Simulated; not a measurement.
# How long does HSE06 take for Si47C48O?

The system is a supercell of composition Si47C48O. A run at the HSE06 level (96 atoms, 1×1×1 shifted k mesh) finished in 16 s, on one NVIDIA GB200 GPU and 8 threads of an Arm Neoverse V2. Every run below took under a minute.

Cell: 96 atoms, edges of 9.234, 10.663 and 10.076 Å, angles of 90°, 10.33 Å³ per atom. Single point with forces, populations and analysis of states, run with an electronic-structure code. Settings: plane waves to 420 eV with PAW; a 1×1×1 shifted k mesh; no spin polarisation; symmetry off. HSE06 took 16 s on one NVIDIA GB200 GPU and 8 threads of an Arm Neoverse V2. Result: gap 1.19 eV, largest force 0.492 eV/Å.

At one k point in this cell, the results of HSE06 may be off.

Starting cell: 96 atoms, edges of 9.234, 10.663 and 10.076 Å, angles of 90°, 10.33 Å³ per atom. Its atoms' positions may differ from those above. Relaxation of the atoms, run with an electronic-structure code. Further output: populations. Settings: plane waves to 420 eV with PAW; a 1×1×1 shifted k mesh; no spin polarisation; symmetry off. PBEsol took 5.5 s on one NVIDIA GB200 GPU and 8 threads of an Arm Neoverse V2. Result: gap 0.72 eV.

The HSE06 run was launched with `dft run in.yaml --threads 8 --pin off --max-ram 118750MiB --runs-dir r --events-out ev --progress --plain --backend cuda --devices 0, --max-vram 170GiB`.

Each time is the wall time of a single run on a host shared with other jobs, which makes it rough. Other jobs may have used the GPU too. The program was a development build of December 2026, and later builds may differ in speed. Gaps lie between the cell's highest filled and lowest empty level on the k mesh. The results hold for the settings shown, and need not be converged.
